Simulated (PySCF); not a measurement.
# How long does PBE0 take for C10H22N2Si?

C10H22N2Si (SMILES C=C[Si](C=C)(N(C)CC)N(C)CC) has 35 atoms, and is taken here as neutral and with spin multiplicity 1. An NMR calculation at the PBE0/pcSseg-1 level (338 basis functions) finished in 84 s in PySCF, on 2 threads of an Intel Xeon 6975P-C (Granite Rapids). Every run below took under five minutes.

Neighbour distances include: Si–N 1.74 Å, Si–C 1.87 to 1.88 Å, C–N 1.44 to 1.45 Å, C–C 1.34 to 1.52 Å. NMR calculations, computed with PySCF 2.14.0 (with in-house routines). Settings: pcSseg-1 (338 functions); density fitting. Hardware for each run: 2 threads of an Intel Xeon 6975P-C (Granite Rapids).

| Method | Mean C shielding (ppm) | Mean H shielding (ppm) | HOMO–LUMO gap (eV) | Wall time | Notes |
| --- | --- | --- | --- | --- | --- |
| PBE0 | 107.9 | 28.09 | 5.69 | 84 s | also fields on a grid |
| ωB97X-D | 107.7 | 28.23 | 9.37 | 82 s |  |

No ratio is drawn from the two times, since the runs differ in settings.

Times are wall-clock times, each measured once on a shared host, where other jobs can slow it. Results belong to these settings; their convergence is not shown here.
